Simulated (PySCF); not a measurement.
C7H9BO2: results and run times by method

C7H9BO2 (SMILES Cc1ccc(B(O)O)cc1) has 19 atoms, and is taken here as neutral and with spin multiplicity 1. An NMR calculation at the PBE0/pcSseg-1 level (215 basis functions) took 20 s in PySCF, on 1 thread of an AMD EPYC 9R45 (Zen 5). Every run below took under a minute.

Neighbour distances include: B–O 1.36 to 1.37 Å, C–C 1.39 to 1.50 Å, B–C 1.57 Å, O–H 0.96 Å. NMR calculations, computed with PySCF 2.14.0 (with in-house routines). Settings: pcSseg-1 (215 functions); density fitting. Each run used 1 thread of an AMD EPYC 9R45 (Zen 5).

Method  Mean C shielding (ppm)  Mean H shielding (ppm)  HOMO–LUMO gap (eV)  Wall time  Notes
B97-2   65.3                    26.35                   6.03                18 s
PBE0    63.3                    26.18                   6.30                20 s       also field gradients

No cost ratio is given, since the runs differ in settings.

Times are wall-clock times, each measured once on a shared host, where other jobs can slow it. Results belong to these settings; their convergence is not shown here.
